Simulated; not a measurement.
# AlBSiH2 at 2 levels of theory: results, times and hardware

AlBSiH2 (SMILES B[Si][Al]) has 5 atoms, and is taken here as neutral and with spin multiplicity 3, which need not be its ground state. A run at the CCSD(T)/def2-TZVPP level (143 basis functions) needed 55 s, on 1 thread of an Arm Neoverse V1.

Neighbour distances: Al–Si 2.49 Å, B–Si 1.98 Å, B–H 1.21 Å. Single points, run with an electronic-structure code. Settings: unrestricted. Each run used 1 thread of an Arm Neoverse V1.
- PBE0 (def2-TZVPD, 141 functions; also forces): 10 s; energy −557.59971 hartree, dipole 1.50 D
- CCSD(T) (def2-TZVPP, 143 functions; 11 frozen orbitals): 55 s; energy −556.91089 hartree, correlation energy −0.28516 hartree

No ratio is drawn from the two times, since the runs differ in settings. ⟨S²⟩ of the unrestricted determinant reaches 2.29, against 2.00 for a pure spin state. The T1 diagnostic reaches 0.054, so coupled cluster is less dependable here than usual.

The CCSD(T)/def2-TZVPP run was launched with `dft run input.yaml --threads 1 --pin off --max-ram 2610MiB --events-out events.jsonl --progress --plain --runs-dir runs`.

Times are wall-clock times, each measured once on a shared host, where other jobs can slow it. The program was a development build of December 2026, and later builds may differ in speed. Unless noted, its times include a search for a lower state from other starts. The results hold for the settings shown, and need not be converged.
